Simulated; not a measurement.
# The cost of calculations on SiN2HBr

SiN2HBr (SMILES [NH-][N+]#[Si]Br) has 5 atoms, and is taken here as neutral and with spin multiplicity 1. A run at the CCSD(T)/def2-TZVP level (153 basis functions) took 36 s, on 1 thread of an Intel Xeon 6975P-C (Granite Rapids). Every run below took under a minute.

Neighbour distances: Si–Br 2.30 Å, Si–N 1.71 Å, N–N 1.21 Å, N–H 1.05 Å. Single points, run with an electronic-structure code. Hardware for each run: 1 thread of an Intel Xeon 6975P-C (Granite Rapids).
- PBE0 (def2-TZVPD, 183 functions; also forces): 6.6 s; energy −2973.23706 hartree, HOMO–LUMO gap 4.14 eV, dipole 2.20 D
- CCSD(T) (def2-TZVP, 153 functions; 16 frozen orbitals): 36 s; energy −2971.66727 hartree, correlation energy −0.82251 hartree

No ratio is drawn from the two times, since the runs differ in settings.

Another geometry was used too. Neighbour distances: Si–Br 2.24 Å, Si–N 1.65 Å, N–N 1.23 Å, N–H 1.03 Å. Single point, run with an electronic-structure code. Settings: def2-SVP (83 functions); no search from other starts. r²SCAN-D4 took 1.7 s on 1 thread of an Intel Xeon 6975P-C (Granite Rapids). Result: energy −2973.13909 hartree, HOMO–LUMO gap 2.06 eV.

The CCSD(T)/def2-TZVP run was launched with `dft run input.yaml --threads 1 --pin off --max-ram 2610MiB --events-out events.jsonl --progress --plain --runs-dir runs`.

Each time is the wall time of a single run on a shared host, where other jobs can slow it. The times of the program are those of a development build of December 2026. Unless noted, its times include a search for a lower state from other starts. Results belong to these settings; their convergence is not shown here.
